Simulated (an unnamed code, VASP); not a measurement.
# Pd2AuSn2 at 2 levels of theory: results, times and hardware

The system is a crystal of composition Pd2AuSn2. A relaxation of cell and atoms at the r²SCAN level (5 atoms, 5×5×4 k mesh) took 13 min in VASP, with 1 MPI rank on an Intel Xeon 6975P-C (Granite Rapids).

Starting cell: 5 atoms, space group P3m1, edges of 4.536, 4.536 and 5.697 Å, angles of 90°, 90° and 120°, 20.31 Å³ per atom. Relaxation of cell and atoms, run with VASP 6.6.1. Settings: plane waves to 600 eV with PAW (Au, Pd, Sn_d); a 5×5×4 k mesh; no spin polarisation. r²SCAN took 13 min with 1 MPI rank on an Intel Xeon 6975P-C (Granite Rapids). Result: relaxed volume 19.58 Å³/atom, no gap.

The time of r²SCAN includes a first step with PBE, which took 28 s.

The cell is the same as at the start above. Single point with forces, stress, Bader charges and fields on a grid, computed with the unnamed code. Settings: plane waves to 420 eV with PAW; a 9×9×6 k mesh; no spin polarisation; LDA. Result: no gap, pressure −9.3 GPa, largest force 0.108 eV/Å.

Each step of the r²SCAN run was launched with `mpirun -np 1 vasp_std > vasp.out`.

Each time is the wall time of a single run on a host shared with other jobs, which makes it rough. The unnamed code was a development build of December 2026. The results hold for the settings shown, and need not be converged.
